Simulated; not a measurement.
# How long does r²SCAN take for C4H8Li?

C4H8Li (SMILES [Li]1[CH2]CC[CH2]1) has 13 atoms, and is taken here as neutral and with spin multiplicity 2. A run at the r²SCAN-D4/def2-SVP level (105 basis functions) needed 4.5 s, on 2 threads of an Arm Neoverse V1. Every run below took under ten seconds.

Neighbour distances: C–C 1.51 to 1.52 Å, Li–C 2.02 to 2.03 Å, C–H 1.09 to 1.10 Å. Single points, run with an electronic-structure code. Settings: unrestricted. Each run used 2 threads of an Arm Neoverse V1.
- r²SCAN-D4 (def2-SVP, 105 functions; no search from other starts): 4.5 s; energy −164.43925 hartree
- HF (STO-3G, 33 functions): 0.54 s; energy −161.51543 hartree

No ratio is drawn from the two times, since the runs differ in settings.

The r²SCAN-D4/def2-SVP run was launched with `dft run input.yaml --threads 2 --pin off --max-ram 4350MiB --events-out events.jsonl --progress --plain --runs-dir runs`.

Times are wall-clock times, each measured once on a shared host, where other jobs can slow it. The times of the program are those of a development build of December 2026. Unless noted, its times include a search for a lower state from other starts. The results hold for the settings shown, and need not be converged.
